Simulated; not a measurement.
# What PBE and CCSD(T) cost for CH3BrClFSi

CH3BrClFSi (SMILES F[SiH2]C(Cl)Br) has 8 atoms, and is taken here as neutral and with spin multiplicity 1. A run at the CCSD(T)/def2-TZVPP level (236 basis functions) needed 3.7 min, on 4 threads of an Arm Neoverse V1. Every run below took under five minutes.

Neighbour distances include: C–Br 1.95 Å, Si–F 1.60 Å, C–Cl 1.76 Å, Si–C 1.88 Å. Single points, run with an electronic-structure code. Each run used 4 threads of an Arm Neoverse V1.

| Method | Basis | Energy (hartree) | Correlation energy (hartree) | HOMO–LUMO gap (eV) | Dipole (D) | Wall time | Notes |
| --- | --- | --- | --- | --- | --- | --- | --- |
| PBE-D4 | def2-TZVPP (236 functions) | −3462.88164 | – | 4.89 | 0.99 | 2.7 s | also forces |
| r²SCAN-D4 | def2-TZVPP (236 functions) | −3463.61324 | – | 5.38 | 1.05 | 6.0 s | also forces |
| B3LYP-D4 | def2-TZVPP (236 functions) | −3463.82443 | – | 6.72 | 1.08 | 6.5 s | also forces |
| PBE0-D4 | def2-TZVPP (236 functions) | −3463.03922 | – | 7.20 | – | 4.3 s |  |
| ωB97X-V | def2-TZVPP (236 functions) | −3463.35361 | – | 11.81 | – | 10 s |  |
| B2PLYP | def2-TZVPP (236 functions) | −3463.02635 | – | – | – | 7.0 s | 21 frozen orbitals |
| MP2 | def2-QZVPP (433 functions) | −3461.51341 | −1.39007 | – | – | 24 s | 21 frozen orbitals |
| CCSD(T) | def2-TZVPP (236 functions) | −3461.12970 | −1.08434 | – | – | 3.7 min | 21 frozen orbitals |

With matching settings and hardware, r²SCAN-D4/def2-TZVPP took about 2.2 times as long as PBE-D4/def2-TZVPP, and B3LYP-D4/def2-TZVPP about 2.4 times. No ratio to PBE-D4/def2-TZVPP is drawn for the other higher levels, since the runs differ in settings.

The CCSD(T)/def2-TZVPP run was launched with `dft run in.yaml --threads 4 --pin off --events-out ev --progress --plain --max-ram 10444MiB`.

Each time is the wall time of a single run on a shared host, where other jobs can slow it. The program was a development build of December 2026, and later builds may differ in speed. Unless noted, its times include a search for a lower state from other starts. The results hold for the settings shown, and need not be converged.
